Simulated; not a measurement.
# C4HIrO4: results and run times by method

C4HIrO4 has 10 atoms, and is taken here as neutral and with spin multiplicity 1. A run at the CCSD(T)/def2-SVP level (149 basis functions) needed 53 s, on 4 threads of an Intel Xeon Platinum 8259CL (Cascade Lake), building on an earlier run. Every run below took under a minute.

Neighbour distances: Ir–C 1.95 to 1.98 Å, C–O 1.15 to 1.16 Å, Ir–H 1.64 Å. Single points, computed with an electronic-structure code. Settings: no search from other starts; core potential; started from an earlier run. Each run used 4 threads of an Intel Xeon Platinum 8259CL (Cascade Lake).

| Method | Basis | Energy (hartree) | Correlation energy (hartree) | HOMO–LUMO gap (eV) | Dipole (D) | Wall time | Notes |
| --- | --- | --- | --- | --- | --- | --- | --- |
| PBE-D4 | def2-TZVP (294 functions) | −558.18131 | – | 4.14 | – | 3.3 s |  |
| r²SCAN-D4 | def2-TZVP (294 functions) | −558.42529 | – | 4.56 | 0.53 | 7.0 s | also forces |
| B3LYP-D4 | def2-TZVP (294 functions) | −558.63159 | – | 5.79 | – | 5.5 s |  |
| CAM-B3LYP-D4 | def2-TZVP (294 functions) | −558.35503 | – | 8.60 | – | 7.0 s |  |
| PBE0-D4 | def2-TZVP (294 functions) | −558.08065 | – | 6.25 | – | 6.5 s |  |
| PBE-QIDH | def2-TZVP (294 functions) | −557.84692 | – | – | – | 13 s | 8 frozen orbitals |
| MP2 | def2-TZVP (294 functions) | −557.30597 | −2.06805 | – | – | 8.0 s | 8 frozen orbitals |
| RPA@PBE | def2-TZVP (294 functions) | −558.02315 | −2.91754 | – | – | 10 s | 8 frozen orbitals |
| CCSD(T) | def2-SVP (149 functions) | −556.37752 | −1.71789 | – | – | 53 s | 8 frozen orbitals |

No ratio to PBE-D4/def2-TZVP is drawn for the higher levels, because of different settings or a start from an earlier run.

The CCSD(T)/def2-SVP run was launched with `dft run in.yaml --threads 4 --pin off --events-out ev --progress --plain --max-ram 8704MiB`.

Times are wall-clock times, each measured once on a host shared with other jobs, which makes it rough. The program was a development build of December 2026, and later builds may differ in speed. The results hold for the settings shown, and need not be converged.
